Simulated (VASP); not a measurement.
# OsIr at 3 levels of theory: results, times and hardware

The system is a crystal of composition OsIr. A relaxation of cell and atoms at the r²SCAN-D4 level (2 atoms, 13×13×7 k mesh) took 2.5 min in VASP, with 1 MPI rank on an Intel Xeon. Every run below took under five minutes.

Starting cell: 2 atoms, space group P-6m2, edges of 2.744, 2.744 and 4.361 Å, angles of 90°, 90° and 120°, 14.21 Å³ per atom. Relaxations of cell and atoms, computed with VASP 6.6.1. Settings: plane waves to 600 eV with PAW (Ir, Os); no spin polarisation.
- LDA (13×13×7 mesh): 91 s with 1 MPI rank on an Intel Xeon; relaxed volume 13.84 Å³/atom, no gap
- PBE (14×14×8 mesh): 1.7 min with 1 MPI rank on an Intel Xeon Platinum 8375C (Ice Lake); relaxed volume 14.39 Å³/atom, no gap
- r²SCAN-D4 (13×13×7 mesh): 2.5 min with 1 MPI rank on an Intel Xeon; relaxed volume 14.09 Å³/atom, no gap

No ratio to PBE is drawn for r²SCAN-D4, since the runs differ in hardware and settings. The cell relaxes to 14.09 Å³ per atom with r²SCAN-D4, against 13.84 with LDA. The time of r²SCAN-D4 includes a first step with PBE, which took 16 s.

Each step of the r²SCAN-D4 run was launched with `mpirun -np 1 vasp_std > vasp.out`.

Each time is the wall time of a single run on a shared host, where other jobs can slow it. The results hold for the settings shown, and need not be converged.
